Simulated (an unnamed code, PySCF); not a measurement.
# The cost of calculations on C4H7FO3S

C4H7FO3S (SMILES CCC1(F)COS(=O)O1) has 16 atoms, and is taken here as neutral and with spin multiplicity 1. A run at the CCSD(T)/def2-SVP level (165 basis functions) finished in 86 s in the unnamed code, on 4 threads of an Arm Neoverse V1.

Neighbour distances include: S–O 1.42 to 1.71 Å, C–F 1.39 Å, C–O 1.37 to 1.39 Å, C–C 1.52 to 1.54 Å. NMR calculations with field gradients, computed with PySCF 2.14.0 (with in-house routines). Settings: density fitting. Each one ran with 1 thread of an Arm Neoverse V1.

| Method | Basis | Mean C shielding (ppm) | Mean H shielding (ppm) | HOMO–LUMO gap (eV) | Notes |
| --- | --- | --- | --- | --- | --- |
| KT2 | def2-SVPD (255 functions) | 134.6 | 29.28 | 5.03 |  |
| BHandHLYP | pcSseg-1 (195 functions) | 126.0 | 29.53 | 10.12 |  |
| PBE0 | pcSseg-1 (195 functions) | 124.8 | 29.31 | 7.54 | also fields on a grid |

No ratio to KT2/def2-SVPD is drawn for BHandHLYP/pcSseg-1 or PBE0/pcSseg-1, since the runs differ in settings.

Another geometry was used too. Neighbour distances include: S–O 1.47 to 1.75 Å, C–F 1.39 Å, C–O 1.40 to 1.42 Å, C–C 1.52 to 1.54 Å. Single points, run with the unnamed code. Each one ran with 4 threads of an Arm Neoverse V1.

| Method | Basis | Energy (hartree) | Correlation energy (hartree) | Wall time | Notes |
| --- | --- | --- | --- | --- | --- |
| MP2 | def2-TZVPP (388 functions) | −879.08470 | −1.82402 | 15 s | 13 frozen orbitals |
| CCSD(T) | def2-SVP (165 functions) | −878.04986 | −1.54120 | 86 s | 13 frozen orbitals |

No cost ratio is given, since the runs differ in settings.

Neighbour distances include: S–O 1.42 to 1.71 Å, C–F 1.39 Å, C–O 1.37 to 1.39 Å, C–C 1.52 to 1.54 Å. Single point, run with the unnamed code. Settings: def2-SVP (165 functions); no search from other starts. r²SCAN-D4 took 2.5 s on 4 threads of an Arm Neoverse V1. Result: energy −879.53825 hartree.

The CCSD(T)/def2-SVP run was launched with `dft run input.yaml --threads 4 --pin off --max-ram 7830MiB --events-out events.jsonl --progress --plain --runs-dir runs`.

Times are wall-clock times, each measured once on a host shared with other jobs, which makes it rough. The times of the unnamed code are those of a development build of December 2026. Unless noted, its times include a search for a lower state from other starts. Results belong to these settings; their convergence is not shown here.
